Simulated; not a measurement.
# What PBE and r²SCAN cost for In4SbN3

The system is a crystal of composition In4SbN3. A run at the r²SCAN level (8 atoms, 12×12×2 k mesh) finished in 20 s, on 4 threads of an Arm Neoverse V2. Every run below took under five minutes.

Cell: 8 atoms, space group P3m1, edges of 3.475, 3.475 and 15.432 Å, angles of 90°, 90° and 120°, 20.17 Å³ per atom. Single points with forces, stress and bands on a path, run with an electronic-structure code. Settings: a 12×12×2 k mesh; no spin polarisation. Hardware for each run: 4 threads of an Arm Neoverse V2.
- PBE (plane waves to 420 eV with PAW): 20 s; no gap, pressure 2.7 GPa, largest force 0.280 eV/Å
- r²SCAN (plane waves to 500 eV with PAW; also fields on a grid): 20 s; no gap, pressure 0.0 GPa, largest force 0.001 eV/Å

No ratio is drawn from the two times, since the runs differ in settings.

Starting cell: 8 atoms, space group P3m1, edges of 3.518, 3.518 and 15.212 Å, angles of 90°, 90° and 120°, 20.38 Å³ per atom. Relaxation of cell and atoms, computed with an electronic-structure code. Settings: plane waves to 500 eV with PAW; a 12×12×2 k mesh; no spin polarisation. r²SCAN took 91 s on 4 threads of an Arm Neoverse V2. Result: relaxed volume 20.17 Å³/atom, no gap.

The r²SCAN (single point) run was launched with `dft run input.yaml --threads 4 --pin off --max-ram 6451MiB --backend cpu --events-out ev --progress --plain --runs-dir out`.

Times are wall-clock times, each measured once on a host shared with other jobs, which makes it rough. The program was a development build of December 2026, and later builds may differ in speed. Results belong to these settings; their convergence is not shown here.
